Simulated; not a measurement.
# Mg5Se5: results and run times by method

Mg5Se5 has 10 atoms, and is taken here with a charge of +1 and with spin multiplicity 2. A run at the PBE0-D4/def2-SVP level (250 basis functions) took 58 s, on 4 threads of an Arm Neoverse V1.

Neighbour distances: Mg–Se 2.42 Å. Single points, computed with an electronic-structure code. Settings: def2-SVP (250 functions); unrestricted; no search from other starts. Each one ran with 4 threads of an Arm Neoverse V1.

| Method | Energy (hartree) | Wall time | Notes |
| --- | --- | --- | --- |
| PBE-D4 | −13004.18958 | 20 s | started from an earlier run |
| HF | −12995.70602 | 48 s | started from an earlier run |
| PBE0-D4 | −13004.65052 | 58 s |  |

No ratio to PBE-D4 is drawn for PBE0-D4, since the runs differ in settings.

The PBE0-D4 run was launched with `dft run in.yaml --threads 4 --pin off --events-out ev --progress --plain --max-ram 6963MiB`.

Times are wall-clock times, each measured once on a host shared with other jobs, which makes it rough. The program was a development build of December 2026, and later builds may differ in speed. The results hold for the settings shown, and need not be converged.
